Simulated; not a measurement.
# How long does r²SCAN take for Sr3CaS4?

The system is a crystal of composition Sr3CaS4. A run at the r²SCAN level (8 atoms, 4×4×4 k mesh) finished in 7.2 s, on 2 threads of an Arm Neoverse V2.

Cell: 8 atoms, space group Pm-3m, edges of 5.967 Å, angles of 90°, 26.56 Å³ per atom. Single points with forces, stress and bands on a path, run with an electronic-structure code. Settings: a 4×4×4 k mesh; no spin polarisation. Each one ran with 2 threads of an Arm Neoverse V2.
- PBE (plane waves to 420 eV with PAW): 3.2 s; gap 2.46 eV, pressure 0.4 GPa
- r²SCAN (plane waves to 500 eV with PAW): 7.2 s; gap 2.89 eV, pressure 0.0 GPa

No ratio is drawn from the two times, since the runs differ in settings.

The r²SCAN run was launched with `dft run input.yaml --threads 2 --pin off --max-ram 3686MiB --backend cpu --events-out ev --progress --plain --runs-dir out`.

Each time is the wall time of a single run on a host shared with other jobs, which makes it rough. The program was a development build of December 2026, and later builds may differ in speed. Gaps are read on the k mesh, which can miss the band edges. The results hold for the settings shown, and need not be converged.
